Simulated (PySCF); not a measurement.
# The cost of calculations on C5H13AlS

C5H13AlS (SMILES C=C[CH2][AlH2-][S+](C)C) has 20 atoms, and is taken here as neutral and with spin multiplicity 1. An NMR calculation at the PBE0/pcSseg-1 level (198 basis functions) needed 43 s in PySCF, on 1 thread of an Arm Neoverse V1. Every run below took under five minutes.

Neighbour distances include: Al–S 2.48 Å, C–S 1.81 Å, Al–C 2.01 Å, C–C 1.33 to 1.49 Å. NMR calculations, computed with PySCF 2.14.0 (with in-house routines). Settings: density fitting. Each run used 1 thread of an Arm Neoverse V1.

| Method | Basis | Mean C shielding (ppm) | Mean H shielding (ppm) | HOMO–LUMO gap (eV) | Wall time | Notes |
| --- | --- | --- | --- | --- | --- | --- |
| BP86 | ANO-RCC-VDZP (171 functions) | 121.9 | 28.49 | 4.17 | 2.3 min |  |
| PBE | pcSseg-0 (97 functions) | 121.7 | 29.77 | 4.99 | 14 s | continuum solvent, acetonitrile; also field gradients and a triplet excitation |
| PBE0 | pcSseg-1 (198 functions) | 119.5 | 28.50 | 6.39 | 43 s | also field gradients |

No ratio to PBE/pcSseg-0 is drawn for PBE0/pcSseg-1, since the runs differ in settings.

Times are wall-clock times, each measured once on a host shared with other jobs, which makes it rough. The results hold for the settings shown, and need not be converged.
